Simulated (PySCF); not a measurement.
# The cost of calculations on C3H7FN

C3H7FN (SMILES FC1C[NH2+]C1) has 12 atoms, and is taken here with a charge of +1 and with spin multiplicity 1. An NMR calculation at the PBE0/pcSseg-1 level (120 basis functions) finished in 19 s in PySCF, on 1 thread of an Intel Xeon at 2.5 GHz.

Neighbour distances include: C–F 1.35 Å, C–N 1.52 Å, C–C 1.53 Å, N–H 1.03 Å. TDDFT calculation with polarisability, run with PySCF 2.14.0 (with in-house routines). Settings: def2-SVPD (159 functions); density fitting; continuum solvent, acetone. CAM-B3LYP (6 singlets) took 37 s on 1 thread of an Intel Xeon at 2.5 GHz. Result: lowest singlet excitation 9.16 eV, HOMO–LUMO gap 12.50 eV.

The geometry is the same as above. NMR calculation, run with PySCF 2.14.0 (with in-house routines). Settings: pcSseg-1 (120 functions); density fitting; continuum solvent, chloroform. PBE0 took 19 s on 1 thread of an Intel Xeon at 2.5 GHz. Result: mean C shielding 114.7 ppm, mean H shielding 26.22 ppm, HOMO–LUMO gap 10.33 eV.

Each time is the wall time of a single run on a shared host, where other jobs can slow it. Results belong to these settings; their convergence is not shown here.
